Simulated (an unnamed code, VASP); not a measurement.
Ti4O8: results and run times by method

The system is a slab of composition Ti4O8. A run at the HSE06 level (12 atoms, 4×6×1 k mesh) needed 3.7 min in the unnamed code, on 4 threads of an Intel Xeon at 2.3 GHz.

Cell: 12 atoms, edges of 4.591, 2.939 and 24.796 Å, angles of 90°. Single point, computed with the unnamed code. Settings: plane waves to 420 eV with PAW (an earlier set); a 4×6×1 k mesh; no spin polarisation. HSE06 took 3.7 min on 4 threads of an Intel Xeon at 2.3 GHz. Result: gap 4.04 eV.

Another structure of this composition, at the start: 12 atoms, edges of 4.641, 4.641 and 18.450 Å, angles of 90°. Relaxation of the atoms, computed with VASP 6.6.1. Settings: plane waves to 520 eV with PAW (O, Ti_sv); a 6×6×1 k mesh; no spin polarisation. PBE result: gap 2.69 eV.

The HSE06 run was launched with:
    dft run input.yaml --threads 4 --pin off --max-ram 6144MiB --backend cpu --events-out ev --progress --plain --runs-dir out

Each time is the wall time of a single run on a shared host, where other jobs can slow it. The times of the unnamed code are those of a development build of December 2026. Gaps lie between the cell's highest filled and lowest empty level on the k mesh. Results belong to these settings; their convergence is not shown here.
